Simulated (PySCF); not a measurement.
The cost of calculations on EuH16O8

EuH16O8 has 25 atoms, and is taken here with a charge of +3 and with spin multiplicity 1. A run at the TPSSh level (225 basis functions) finished in 52 s in PySCF, on 4 threads of an Arm Neoverse V2, building on an earlier run. Every run below took under a minute.

Neighbour distances: Eu–O 2.47 Å, O–H 0.98 Å. Single points with forces, computed with PySCF 2.14.0. Settings: Eu lcecp-1-SVP with ECP52, O def2-SVP, H def2-SVP (225 functions); density fitting; 6 f electrons in the core, outside the multiplicity; started from an earlier run. Each one ran with 4 threads of an Arm Neoverse V2.

Method  Energy (hartree)  HOMO–LUMO gap (eV)  Wall time
revPBE  −645.40588        6.84                25 s
M06-L   −645.52991        7.54                45 s
TPSSh   −645.55006        8.24                52 s
ωB97X   −645.45807        14.40               40 s

No ratio to revPBE is drawn for M06-L, TPSSh or ωB97X, because of a start from an earlier run.

The TPSSh run was launched with:
    OMP_NUM_THREADS=4 python run.py

Times are wall-clock times, each measured once on a host shared with other jobs, which makes it rough. The results hold for the settings shown, and need not be converged.
